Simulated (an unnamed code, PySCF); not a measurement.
# Timings for ZnHSCl: PBE, CCSD(T) and more

ZnHSCl (SMILES [SH][Zn][Cl]) has 4 atoms, and is taken here as neutral and with spin multiplicity 1. A run at the CCSD(T)/def2-TZVPP level (162 basis functions) took 12 s in the unnamed code, on 4 threads of an Arm Neoverse V2.

Neighbour distances: Zn–Cl 2.10 Å, Zn–S 2.15 Å, S–H 1.35 Å. Single points, computed with the unnamed code. Each one ran with 4 threads of an Arm Neoverse V2.

| Method | Basis | Energy (hartree) | Correlation energy (hartree) | HOMO–LUMO gap (eV) | Dipole (D) | Wall time | Notes |
| --- | --- | --- | --- | --- | --- | --- | --- |
| LDA | def2-TZVPP (162 functions) | −2632.75415 | – | 4.25 | – | 0.55 s |  |
| revPBE-D4 | def2-TZVPP (162 functions) | −2638.23837 | – | 4.42 | – | 0.70 s |  |
| B97M-V | def2-TZVPP (162 functions) | −2637.93153 | – | 4.82 | – | 3.2 s |  |
| r²SCAN-D4 | def2-TZVPP (162 functions) | −2638.43927 | – | 4.94 | 1.24 | 2.0 s | also forces |
| HSE06-D4 | def2-TZVPP (162 functions) | −2637.95648 | – | 5.68 | – | 1.4 s |  |
| PBE0-D4 | def2-TZVPP (162 functions) | −2637.97311 | – | 6.45 | – | 1.2 s |  |
| r²SCAN0-D4 | def2-TZVPP (162 functions) | −2638.39440 | – | 6.82 | – | 2.4 s |  |
| PBE-QIDH | def2-TZVPP (162 functions) | −2637.55592 | – | – | – | 1.9 s | 19 frozen orbitals |
| MP2 | def2-QZVPP (270 functions) | −2636.54550 | −0.93625 | – | – | 3.8 s | 19 frozen orbitals |
| RPA@PBE | def2-TZVPP (162 functions) | −2636.71105 | −1.23187 | – | – | 1.6 s | 19 frozen orbitals |
| CCSD(T) | def2-TZVPP (162 functions) | −2636.42285 | −0.88057 | – | – | 12 s | 19 frozen orbitals |

At the same numerical settings on the same kind of machine, PBE-QIDH/def2-TZVPP took about 0.61 times as long as B97M-V/def2-TZVPP, RPA@PBE/def2-TZVPP about 0.48 times and CCSD(T)/def2-TZVPP about 3.7 times. A ratio under one can come from fewer iterations or a quieter host. No ratio to B97M-V/def2-TZVPP is drawn for MP2/def2-QZVPP, since the runs differ in settings.

Neighbour distances: Zn–Cl 2.10 Å, Zn–S 2.15 Å, S–H 1.35 Å. Single points, run with PySCF 2.14.0. Settings: def2-TZVPP (162 functions); density fitting. Each one ran with 2 threads of an Intel Xeon Platinum 8375C (Ice Lake).

| Method | Energy (hartree) | Correlation energy (hartree) | HOMO–LUMO gap (eV) | Dipole (D) | Notes |
| --- | --- | --- | --- | --- | --- |
| PBE-D4 | −2637.88454 | – | 4.36 | 1.21 |  |
| r²SCAN-D4 | −2638.43939 | – | 4.94 | 1.23 |  |
| PBE0-D4 | −2637.97315 | – | 6.45 | 1.21 |  |
| PBE-QIDH | −2637.67295 | – | – | – | 15 frozen orbitals |
| MP2 | −2636.73394 | −1.19180 | – | – | 15 frozen orbitals |
| CCSD(T) | −2636.71985 | −1.17772 | – | – | 15 frozen orbitals |

MP2 gives 101 % of the correlation energy of CCSD(T).

The CCSD(T)/def2-TZVPP (unnamed code) run was launched with `dft run in.yaml --threads 4 --pin off --events-out ev --progress --plain --max-ram 10444MiB`.

Times are wall-clock times, each measured once on a shared host, where other jobs can slow it. The unnamed code was a development build of December 2026, and later builds may differ in speed. Unless noted, its times include a search for a lower state from other starts. The results hold for the settings shown, and need not be converged.
